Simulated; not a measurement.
# WH2O2Cl4 at 8 levels of theory: results, times and hardware

WH2O2Cl4 has 9 atoms, and is taken here with a charge of +1 and with spin multiplicity 2. A run at the CCSD(T)/def2-TZVPP level (314 basis functions) needed 2.0 min, on one NVIDIA H100 GPU and 2 threads of an AMD EPYC 7R13 (Zen 3).

Neighbour distances: W–Cl 2.28 to 2.39 Å, W–O 1.84 Å, O–H 0.96 Å. Single points, computed with an electronic-structure code. Settings: unrestricted; core potential. Each one ran with one NVIDIA H100 GPU and 2 threads of an AMD EPYC 7R13 (Zen 3).

| Method | Basis | Energy (hartree) | Correlation energy (hartree) | Wall time | Notes |
| --- | --- | --- | --- | --- | --- |
| PBE-D4 | def2-TZVPP (314 functions) | −2058.73614 | – | 14 s |  |
| r²SCAN-D4 | def2-TZVPP (314 functions) | −2059.42542 | – | 19 s |  |
| B3LYP-D4 | def2-TZVPP (314 functions) | −2059.64564 | – | 8.5 s |  |
| PBE0-D4 | def2-TZVPP (314 functions) | −2058.77796 | – | 7.0 s |  |
| ωB97M-V | def2-TZVPP (314 functions) | −2059.28983 | – | 21 s |  |
| B2PLYP | def2-TZVPP (314 functions) | −2058.81110 | – | 16 s | 22 frozen orbitals |
| MP2 | def2-QZVPP (535 functions) | −2057.19060 | −1.92616 | 48 s | 22 frozen orbitals |
| CCSD(T) | def2-TZVPP (314 functions) | −2057.06641 | −1.86282 | 2.0 min | 22 frozen orbitals |

No ratio to PBE-D4/def2-TZVPP is drawn for the higher levels, because of different settings or searches for a lower state.

The CCSD(T)/def2-TZVPP run was launched with `dft run in.yaml --threads 2 --pin off --events-out ev --progress --plain --max-ram 20480MiB --backend cuda --devices 0, --max-vram 18GiB`.

Times are wall-clock times, each measured once on a shared host, where other jobs can slow it. Other jobs may have used the GPU too. The times of the program are those of a development build of December 2026. Unless noted, its times include a search for a lower state from other starts. Results belong to these settings; their convergence is not shown here.
